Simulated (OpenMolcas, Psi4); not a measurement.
# The cost of calculations on CH6AlFSi

CH6AlFSi has 10 atoms, and is taken here with a charge of +1 and with spin multiplicity 2. A run at the CCSD(T)/6-31G* level (76 basis functions) finished in 74 s in Psi4, on 1 thread of an Intel Xeon Platinum 8259CL (Cascade Lake).

Neighbour distances include: Al–Si 2.45 Å, Al–F 1.66 Å, Si–C 1.88 Å, Si–H 1.49 Å. Single points, computed with Psi4 1.11. Settings: 6-31G* (76 functions); unrestricted.

| Method | Energy (hartree) | Correlation energy (hartree) | Wall time | Hardware | Notes |
| --- | --- | --- | --- | --- | --- |
| PBE | −672.71345 | – | 35 s | 1 thread, Intel Xeon Platinum 8375C (Ice Lake) | also forces |
| r²SCAN | −673.03696 | – | 49 s | 1 thread, Intel Xeon 6975P-C (Granite Rapids) | also forces |
| HF | −671.35350 | – | 4.8 s | 1 thread, Intel Xeon 6975P-C (Granite Rapids) | also forces |
| HSE06 | −672.81653 | – | 54 s | 1 thread, Intel Xeon 6975P-C (Granite Rapids) | also forces |
| PBE0 | −672.77321 | – | 19 s | 1 thread, Intel Xeon 6975P-C (Granite Rapids) |  |
| ωB97M-V | −673.05417 | – | 4.8 min | 1 thread, Intel Xeon Platinum 8375C (Ice Lake) |  |
| B2PLYP | −672.76701 | – | 26 s | 1 thread, Intel Xeon Platinum 8375C (Ice Lake) | 12 frozen orbitals; density fitting for correlation |
| MP2 | −671.77685 | −0.42335 | 3.9 s | 1 thread, Intel Xeon 6975P-C (Granite Rapids) | 12 frozen orbitals |
| MP3 | −671.80464 | −0.45114 | 6.3 s | 1 thread, Intel Xeon 6975P-C (Granite Rapids) | 12 frozen orbitals |
| CCSD | −671.82122 | −0.46771 | 22 s | 1 thread, Intel Xeon 6975P-C (Granite Rapids) | 12 frozen orbitals |
| CCSD(T) | −671.83237 | −0.47887 | 74 s | 1 thread, Intel Xeon Platinum 8259CL (Cascade Lake) | 12 frozen orbitals |

At the same numerical settings on the same kind of machine, MP3 took about 1.6 times as long as MP2, and CCSD about 5.5 times. No ratio to MP2 is drawn for CCSD(T), since the runs differ in hardware. MP2 gives 88 % of the correlation energy of CCSD(T).

The geometry is the same as above. Single points, computed with OpenMolcas 26.06. Settings: 6-31G* (76 functions). Hardware for each run: 1 thread of an AMD EPYC 7R43 (Zen 3).

| Method | Energy (hartree) | Notes |
| --- | --- | --- |
| PBE | −672.71345 | unrestricted |
| r²SCAN | −673.03702 | unrestricted |
| HF | −671.35350 | unrestricted |
| PBE0 | −672.77321 | unrestricted |
| CCSD(T) | −671.83234 | 12 frozen orbitals; restricted open-shell |

The CCSD(T) (Psi4) run was launched with `python calc.py`.

Each time is the wall time of a single run on a shared host, where other jobs can slow it. The results hold for the settings shown, and need not be converged.
